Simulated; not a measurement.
# How long does CCSD(T) take for GeSi2H7Br?

GeSi2H7Br (SMILES [SiH3][GeH2][SiH2]Br) has 11 atoms, and is taken here as neutral and with spin multiplicity 1. A run at the CCSD(T)/def2-SVP level (135 basis functions) finished in 14 s, on 2 threads of an Intel Xeon 6975P-C (Granite Rapids).

Neighbour distances: Si–Br 2.26 Å, Ge–Si 2.40 to 2.41 Å, Ge–H 1.55 Å, Si–H 1.49 Å. Single points, run with an electronic-structure code. Each run used 2 threads of an Intel Xeon 6975P-C (Granite Rapids).

| Method | Basis | Energy (hartree) | Correlation energy (hartree) | Wall time | Notes |
| --- | --- | --- | --- | --- | --- |
| MP2 | def2-TZVPP (278 functions) | −5230.58533 | −0.78851 | 7.5 s | 28 frozen orbitals |
| CCSD(T) | def2-SVP (135 functions) | −5229.74301 | −0.73439 | 14 s | 28 frozen orbitals |

No cost ratio is given, since the runs differ in settings.

Another geometry was used too. Neighbour distances: Si–Br 2.23 Å, Ge–Si 2.34 to 2.35 Å, Ge–H 1.52 Å, Si–H 1.46 Å. Single point, computed with an electronic-structure code. Settings: def2-SVP (135 functions); no search from other starts. r²SCAN-D4 took 1.5 s on 2 threads of an Intel Xeon 6975P-C (Granite Rapids). Result: energy −5233.56762 hartree, HOMO–LUMO gap 5.67 eV.

The CCSD(T)/def2-SVP run was launched with `dft run input.yaml --threads 2 --pin off --max-ram 5220MiB --events-out events.jsonl --progress --plain --runs-dir runs`.

Each time is the wall time of a single run on a host shared with other jobs, which makes it rough. The times of the program are those of a development build of December 2026. Unless noted, its times include a search for a lower state from other starts. The results hold for the settings shown, and need not be converged.
